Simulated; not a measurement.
# How long does r²SCAN take for TiW?

The system is a crystal of composition TiW. A run at the r²SCAN level (4 atoms, 12×12×6 k mesh) needed 17 s, on 1 thread of an Intel Xeon Platinum 8488C (Sapphire Rapids).

Cell: 4 atoms, space group P4/nmm, edges of 3.180, 3.180 and 6.521 Å, angles of 90°, 16.48 Å³ per atom. Single points with forces and stress, computed with an electronic-structure code. Settings: a 12×12×6 k mesh; no spin polarisation. Each one ran with 1 thread of an Intel Xeon Platinum 8488C (Sapphire Rapids).

| Method | Basis | Gap (eV) | Pressure (GPa) | Largest force (eV/Å) | Wall time | Notes |
| --- | --- | --- | --- | --- | --- | --- |
| PBE | PAW, 420 eV | none | 0.0 | 0.001 | 63 s | also bands on a path, DOS, Bader charges, populations and fields on a grid |
| r²SCAN | PAW, 500 eV | none | −2.3 | 0.204 | 17 s |  |

No cost ratio is given, since the runs differ in settings.

The r²SCAN run was launched with `dft run input.yaml --threads 1 --pin off --max-ram 2560MiB --backend cpu --events-out ev --progress --plain --runs-dir out`.

Times are wall-clock times, each measured once on a host shared with other jobs, which makes it rough. The times of the program are those of a development build of December 2026. Results belong to these settings; their convergence is not shown here.
